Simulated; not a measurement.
# C6H5FN2 at 4 levels of theory: results, times and hardware

C6H5FN2 (SMILES N=Cc1ccc(F)cn1) has 14 atoms, and is taken here as neutral and with spin multiplicity 1. A run at the CCSD(T)/def2-SVP level (151 basis functions) finished in 57 s, on 4 threads of an Arm Neoverse V1. Every run below took under a minute.

Neighbour distances include: C–F 1.34 Å, C–N 1.27 to 1.34 Å, C–C 1.39 to 1.48 Å, N–H 1.03 Å. Single points, run with an electronic-structure code. Each one ran with 4 threads of an Arm Neoverse V1.

| Method | Basis | Energy (hartree) | Correlation energy (hartree) | HOMO–LUMO gap (eV) | Dipole (D) | Wall time | Notes |
| --- | --- | --- | --- | --- | --- | --- | --- |
| PBE0 | def2-SVPD (223 functions) | −440.17996 | – | 5.73 | 0.29 | 7.2 s | also forces |
| MP2 | def2-TZVPP (349 functions) | −440.17200 | −1.57285 | – | – | 15 s | 9 frozen orbitals |
| CCSD(T) | def2-SVP (151 functions) | −439.45952 | −1.36506 | – | – | 57 s | 9 frozen orbitals |

No ratio to PBE0/def2-SVPD is drawn for MP2/def2-TZVPP or CCSD(T)/def2-SVP, since the runs differ in settings.

Another geometry was used too. Neighbour distances include: C–F 1.34 Å, C–N 1.26 to 1.33 Å, C–C 1.38 to 1.46 Å, N–H 1.02 Å. Single point, computed with an electronic-structure code. Settings: def2-SVP (151 functions); no search from other starts. r²SCAN-D4 took 2.0 s on 4 threads of an Arm Neoverse V1. Result: energy −440.40562 hartree.

The CCSD(T)/def2-SVP run was launched with `dft run input.yaml --threads 4 --pin off --max-ram 7830MiB --events-out events.jsonl --progress --plain --runs-dir runs`.

Times are wall-clock times, each measured once on a host shared with other jobs, which makes it rough. The times of the program are those of a development build of December 2026. Unless noted, its times include a search for a lower state from other starts. Results belong to these settings; their convergence is not shown here.
